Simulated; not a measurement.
# The cost of calculations on LiBeH

LiBeH has 3 atoms, and is taken here with a charge of +1 and with spin multiplicity 2. A run at the CCSD(T)/def2-QZVPP level (101 basis functions) finished in 1.4 s, on 4 threads of an Arm Neoverse V2. Every run below took under ten seconds.

Neighbour distances: Li–Be 2.45 Å, Be–H 1.41 Å, Li–H 1.84 Å. Single points, run with an electronic-structure code. Settings: def2-QZVPP (101 functions); unrestricted.

| Method | Energy (hartree) | Correlation energy (hartree) | Wall time | Hardware | Notes |
| --- | --- | --- | --- | --- | --- |
| BLYP | −22.55280 | – | 1.6 s | 1 thread, Arm Neoverse V2 |  |
| PBE | −22.49885 | – | 1.4 s | 1 thread, Arm Neoverse V2 |  |
| B97M-V | −22.60911 | – | 4.9 s | 1 thread, Arm Neoverse V2 |  |
| r²SCAN | −22.54725 | – | 3.0 s | 1 thread, Arm Neoverse V2 |  |
| HF | −22.40868 | – | 0.33 s | 1 thread, Arm Neoverse V2 |  |
| B3LYP | −22.57727 | – | 2.0 s | 1 thread, Arm Neoverse V2 |  |
| PBE0 | −22.51250 | – | 1.7 s | 1 thread, Arm Neoverse V2 |  |
| ωB97M-V | −22.53598 | – | 5.5 s | 1 thread, Arm Neoverse V2 |  |
| B2PLYP | −22.52769 | – | 2.0 s | 1 thread, Arm Neoverse V2 | 2 frozen orbitals |
| CCSD(T) | −22.45350 | −0.04482 | 1.4 s | 4 threads, Arm Neoverse V2 | 2 frozen orbitals |

No ratio to PBE is drawn for the higher levels, because of different hardware or searches for a lower state.

The CCSD(T) run was launched with `dft run in.yaml --threads 4 --pin off --events-out ev --progress --plain --max-ram 9574MiB`.

Times are wall-clock times, each measured once on a shared host, where other jobs can slow it. The program was a development build of December 2026, and later builds may differ in speed. Unless noted, its times include a search for a lower state from other starts. The results hold for the settings shown, and need not be converged.
